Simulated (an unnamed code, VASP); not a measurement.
# What r²SCAN cost for Ga2S3

The system is a crystal of composition Ga2S3. A relaxation of cell and atoms at the r²SCAN+rVV10 level (10 atoms, 6×6×6 k mesh) finished in 1.8 min in the unnamed code, on 4 threads of an Arm Neoverse V1.

Starting cell: 10 atoms, space group I4/mmm, edges of 7.542 Å, angles of 133.3°, 133.3° and 68.2°, 22.31 Å³ per atom. Relaxation of cell and atoms, run with the unnamed code. Further output: fields on a grid. Settings: plane waves to 500 eV with PAW; a 6×6×6 k mesh; no spin polarisation. r²SCAN+rVV10 took 1.8 min on 4 threads of an Arm Neoverse V1. Result: relaxed volume 23.70 Å³/atom, no gap.

The cell is the same as at the start above. Single point with forces and stress, computed with VASP 6.6.1. Settings: plane waves to 520 eV with PAW (Ga_d, S); a 6×6×6 k mesh; no spin polarisation; PBEsol. Result: no gap, pressure −0.1 GPa, largest force 0.119 eV/Å.

The r²SCAN+rVV10 run was launched with `dft run input.yaml --threads 4 --pin off --max-ram 4608MiB --backend cpu --events-out ev --progress --plain --runs-dir out`.

Times are wall-clock times, each measured once on a host shared with other jobs, which makes it rough. The times of the unnamed code are those of a development build of December 2026. Results belong to these settings; their convergence is not shown here.
